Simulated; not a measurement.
# Timings for C4H6B2S: HF and r²SCAN

C4H6B2S (SMILES BC1=CBC(S)=C1) has 13 atoms, and is taken here as neutral and with spin multiplicity 1. A run at the r²SCAN-D4/def2-SVP level (132 basis functions) finished in 6.3 s, on 2 threads of an AMD EPYC (Zen 3). Every run below took under ten seconds.

Neighbour distances include: C–S 1.76 Å, C–C 1.34 to 1.49 Å, B–C 1.54 to 1.58 Å, S–H 1.33 Å. Single points, run with an electronic-structure code. Each one ran with 2 threads of an AMD EPYC (Zen 3).

| Method | Basis | Energy (hartree) | HOMO–LUMO gap (eV) | Wall time | Notes |
| --- | --- | --- | --- | --- | --- |
| r²SCAN-D4 | def2-SVP (132 functions) | −603.40354 | 0.95 | 6.3 s | no search from other starts |
| HF | STO-3G (45 functions) | −594.94821 | – | 1.4 s |  |

No cost ratio is given, since the runs differ in settings.

The r²SCAN-D4/def2-SVP run was launched with `dft run input.yaml --threads 2 --pin off --max-ram 5220MiB --events-out events.jsonl --progress --plain --runs-dir runs`.

Times are wall-clock times, each measured once on a shared host, where other jobs can slow it. The times of the program are those of a development build of December 2026. Unless noted, its times include a search for a lower state from other starts. The results hold for the settings shown, and need not be converged.
